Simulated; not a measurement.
# Timings for GaAlN2: PBE, HSE06 and more

The system is a crystal of composition GaAlN2. A run at the HSE06 level (8 atoms, 6×6×6 k mesh) finished in 1.8 min, on one NVIDIA H100 GPU and 2 threads of an AMD EPYC 7R13 (Zen 3). Every run below took under five minutes.

Cell: 8 atoms, space group I-42d, edges of 5.431 Å, angles of 131.8°, 131.8° and 70.5°, 10.89 Å³ per atom. Single points with forces and stress, run with an electronic-structure code. Settings: no spin polarisation.
- PBE (plane waves to 420 eV with PAW; 8×8×8 mesh; also bands on a path): 11 s on 2 threads of an AMD EPYC 7R13 (Zen 3); gap 2.91 eV, pressure 5.4 GPa, largest force 0.085 eV/Å
- r²SCAN (plane waves to 500 eV with PAW; 6×6×6 mesh): 9.0 s on 2 threads of an Arm Neoverse V2; gap 3.43 eV, pressure 0.0 GPa, largest force 0.000 eV/Å
- HSE06 (plane waves to 420 eV with PAW; 6×6×6 mesh; also bands on a path): 1.8 min on one NVIDIA H100 GPU and 2 threads of an AMD EPYC 7R13 (Zen 3); gap 4.23 eV, pressure −0.3 GPa, largest force 0.018 eV/Å
- PBE0 (plane waves to 420 eV with PAW; 6×6×6 mesh; also bands on a path and fields on a grid): 81 s on one NVIDIA H100 GPU and 2 threads of an AMD EPYC 7R13 (Zen 3); gap 4.93 eV, pressure −0.5 GPa, largest force 0.022 eV/Å

No ratio to PBE is drawn for r²SCAN, HSE06 or PBE0, since the runs differ in hardware and settings.

Starting cell: 8 atoms, space group I-42d, edges of 5.482 Å, angles of 131.8°, 131.8° and 70.5°, 11.20 Å³ per atom. Relaxation of cell and atoms, run with an electronic-structure code. Settings: plane waves to 500 eV with PAW; an 8×8×8 k mesh; no spin polarisation. r²SCAN took 67 s on 2 threads of an AMD EPYC 7R13 (Zen 3). Result: relaxed volume 10.89 Å³/atom, gap 3.43 eV.

The r²SCAN (relaxation) run was launched with `dft run input.yaml --threads 2 --pin off --max-ram 20275MiB --backend cpu --events-out ev --progress --plain --runs-dir out`.

Times are wall-clock times, each measured once on a shared host, where other jobs can slow it. Other jobs may have used the GPU too. The times of the program are those of a development build of December 2026. Gaps are read on the k mesh, which can miss the band edges. Results belong to these settings; their convergence is not shown here.
